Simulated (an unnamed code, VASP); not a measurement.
# What r²SCAN cost for TlSbO3

The system is a crystal of composition TlSbO3. A relaxation of cell and atoms at the r²SCAN+rVV10 level (10 atoms, 6×6×6 k mesh) finished in 20 s in the unnamed code, on 4 threads of an Arm Neoverse V1.

Starting cell: 10 atoms, space group Pm-3m, edges of 5.745 Å, angles of 60°, 13.41 Å³ per atom. Relaxation of cell and atoms, computed with the unnamed code. Settings: plane waves to 500 eV with PAW; a 6×6×6 k mesh; no spin polarisation. r²SCAN+rVV10 took 20 s on 4 threads of an Arm Neoverse V1. Result: relaxed volume 13.14 Å³/atom, no gap.

The cell is the same as at the start above. Single point, run with VASP 6.6.1. Settings: plane waves to 600 eV with PAW (O, Sb, Tl_d); a 4×4×4 k mesh; no spin polarisation; PBEsol. Result: no gap, pressure −0.2 GPa.

The r²SCAN+rVV10 run was launched with `dft run input.yaml --threads 4 --pin off --max-ram 4608MiB --backend cpu --events-out ev --progress --plain --runs-dir out`.

Each time is the wall time of a single run on a host shared with other jobs, which makes it rough. The unnamed code was a development build of December 2026, and later builds may differ in speed. Results belong to these settings; their convergence is not shown here.
